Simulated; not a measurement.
# NaSiH2O at 6 levels of theory: results, times and hardware

NaSiH2O has 5 atoms, and is taken here with a charge of +1 and with spin multiplicity 1. A run at the CCSD(T)/def2-TZVPP level (133 basis functions) finished in 17 s, on 2 threads of an Arm Neoverse N1. Every run below took under a minute.

Neighbour distances include: Na–Si 3.15 Å, Si–O 1.69 Å, Na–O 2.25 Å, Si–H 1.52 Å. Single points, run with an electronic-structure code. Settings: def2-TZVPP (133 functions). Hardware for each run: 2 threads of an Arm Neoverse N1.

| Method | Energy (hartree) | Correlation energy (hartree) | HOMO–LUMO gap (eV) | Wall time | Notes |
| --- | --- | --- | --- | --- | --- |
| PBE-D4 | −527.71975 | – | – | 2.0 s |  |
| r²SCAN-D4 | −527.96925 | – | – | 4.3 s |  |
| B3LYP-D4 | −528.10601 | – | – | 3.0 s |  |
| PBE0-D4 | −527.76048 | – | 4.73 | 2.5 s |  |
| ωB97M-V | −528.01199 | – | – | 10 s |  |
| CCSD(T) | −527.24621 | −0.54743 | – | 17 s | 7 frozen orbitals |

At the same numerical settings on the same kind of machine, r²SCAN-D4 took about 2.2 times as long as PBE-D4, ωB97M-V about 5.0 times and CCSD(T) about 8.5 times.

The CCSD(T) run was launched with `dft run in.yaml --threads 2 --pin off --events-out ev --progress --plain --max-ram 4352MiB`.

Times are wall-clock times, each measured once on a host shared with other jobs, which makes it rough. The program was a development build of December 2026, and later builds may differ in speed. Unless noted, its times include a search for a lower state from other starts. Results belong to these settings; their convergence is not shown here.
